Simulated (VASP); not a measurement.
# Timings for CmAs: PBE, B3LYP and more

The system is a crystal of composition CmAs. A run at the B3LYP-D4 level (2 atoms, 5×5×5 k mesh) needed 2.3 h in VASP, with 1 MPI rank on an AMD EPYC (Zen 5).

Cell: 2 atoms, space group Fm-3m, edges of 4.173 Å, angles of 60°, 25.69 Å³ per atom. Single points, run with VASP 6.6.1. Each run used 1 MPI rank on an AMD EPYC (Zen 5).
- PBE (plane waves to 500 eV with PAW (As, Cm); 11×11×11 mesh; no spin polarisation): 61 s; no gap, pressure −7.6 GPa
- r²SCAN (plane waves to 800 eV with PAW (As, Cm); 11×11×11 mesh; spin-polarised; also populations and fields on a grid): 15 min; no gap, pressure 0.9 GPa, net moment 6.99 μB
- B3LYP-D4 (plane waves to 400 eV with PAW (As, Cm); 5×5×5 mesh; spin-polarised; also populations): 2.3 h; no gap, pressure −3.1 GPa, net moment 7.00 μB

No ratio to PBE is drawn for r²SCAN or B3LYP-D4, since the runs differ in settings. The times of r²SCAN and B3LYP-D4 include a first step with PBE, which took 4.7 min and 28 s.

Each step of the B3LYP-D4 run was launched with `mpirun -np 1 vasp_std > vasp.out`.

Each time is the wall time of a single run on a host shared with other jobs, which makes it rough. Some runs may not have reached the lowest state. Results belong to these settings; their convergence is not shown here.
